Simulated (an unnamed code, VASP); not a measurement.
# The cost of calculations on LaNiSi

The system is a periodic cell of composition LaNiSi. A run at the r²SCAN level (24 atoms, 3×3×3 k mesh) finished in 42 min in VASP, with 2 MPI ranks on an Intel Xeon 6975P-C (Granite Rapids).

Cell: 24 atoms, space group I4_1md, edges of 7.612, 8.381 and 8.381 Å, angles of 90°, 106° and 106°, 20.52 Å³ per atom. Single point with forces and stress, computed with the unnamed code. Settings: plane waves to 420 eV with PAW; a 3×3×3 k mesh; no spin polarisation; PBE. Result: no gap, pressure 0.0 GPa, largest force 0.032 eV/Å.

Another cell: 24 atoms, space group I4_1md, edges of 7.586, 8.380 and 8.380 Å, angles of 90°, 106° and 106°, 20.43 Å³ per atom. Single point with forces and stress, computed with VASP 6.6.1. Settings: plane waves to 520 eV with PAW (La, Ni, Si); a 3×3×3 k mesh; no spin polarisation. r²SCAN took 42 min with 2 MPI ranks on an Intel Xeon 6975P-C (Granite Rapids). Result: no gap, pressure −0.1 GPa, largest force 0.030 eV/Å.

The time of r²SCAN includes a first step with PBE, which took 8.5 min.

Each step of the r²SCAN run was launched with `mpirun -np 2 vasp_std > vasp.out`.

Times are wall-clock times, each measured once on a host shared with other jobs, which makes it rough. The unnamed code was a development build of December 2026. Results belong to these settings; their convergence is not shown here.
